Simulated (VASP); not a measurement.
# H2O: results and run times by method

The system is a periodic cell of composition H2O. A run at the r²SCAN level (3 atoms, 1×1×1 k mesh) needed 17 min in VASP, with 1 MPI rank on an Intel Xeon.

Starting cell: 3 atoms, edges of 15.000, 15.500 and 16.000 Å, angles of 90°. Relaxations of the atoms, computed with VASP 6.6.1. Settings: plane waves to 520 eV with PAW (H, O); a 1×1×1 k mesh; no spin polarisation; symmetry off.
- PBE: 30 min with 1 MPI rank on an Intel Xeon; gap 6.22 eV
- PBEsol: 32 min with 1 MPI rank on an AMD EPYC (Zen 3); gap 6.27 eV

No cost ratio is given, since the runs differ in hardware.

Cell: 3 atoms, edges of 15.000, 15.500 and 16.000 Å, angles of 90°. Its atoms' positions may differ from those above. Single point with forces, stress and fields on a grid, run with VASP 6.6.1. Settings: plane waves to 580 eV with PAW (H, O); a 1×1×1 k mesh; no spin polarisation; symmetry off. r²SCAN took 17 min with 1 MPI rank on an Intel Xeon. Result: gap 7.28 eV, largest force 0.199 eV/Å.

The time of r²SCAN includes a first step with PBE, which took 4.8 min.

Each step of the r²SCAN run was launched with `mpirun -np 1 vasp_gam > vasp.out`.

Times are wall-clock times, each measured once on a host shared with other jobs, which makes it rough. Gaps lie between the cell's highest filled and lowest empty level on the k mesh. The results hold for the settings shown, and need not be converged.
